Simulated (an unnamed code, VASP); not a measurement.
# How long does r²SCAN take for CaZrN2?

The system is a crystal of composition CaZrN2. A run at the r²SCAN level (8 atoms, 8×8×8 k mesh) finished in 32 min in VASP, with 1 MPI rank on an AMD EPYC (Zen 5).

Cell: 8 atoms, space group I4_1/amd, edges of 5.821 Å, angles of 132.5°, 132.5° and 69.5°, 13.16 Å³ per atom. Single points with forces and stress, run with VASP 6.6.1. Settings: an 8×8×8 k mesh; no spin polarisation.
- PBE (plane waves to 600 eV with PAW (Ca_sv, N, Zr_sv); also fields on a grid): 5.8 min with 1 MPI rank on an Intel Xeon (Emerald Rapids); gap 0.02 eV, pressure 2.0 GPa, largest force 0.076 eV/Å
- r²SCAN (plane waves to 660 eV with PAW (Ca_sv, N, Zr_sv)): 32 min with 1 MPI rank on an AMD EPYC (Zen 5); gap 0.38 eV, pressure 0.8 GPa, largest force 0.002 eV/Å

No cost ratio is given, since the runs differ in hardware and settings. The time of r²SCAN includes a first step with PBE, which took 7.1 min.

Starting cell: 8 atoms, space group I4_1/amd, edges of 5.778 Å, angles of 132.5°, 132.5° and 69.4°, 12.86 Å³ per atom. Relaxation of cell and atoms, run with the unnamed code. Settings: plane waves to 500 eV with PAW; an 8×8×8 k mesh; no spin polarisation; r²SCAN+rVV10 on 4 threads of an AMD EPYC 9B45 (Zen 5). Result: relaxed volume 13.06 Å³/atom, gap 0.36 eV.

Each step of the r²SCAN run was launched with `mpirun -np 1 vasp_std > vasp.out`.

Each time is the wall time of a single run on a host shared with other jobs, which makes it rough. Gaps are read on the k mesh, which can miss the band edges. Results belong to these settings; their convergence is not shown here.
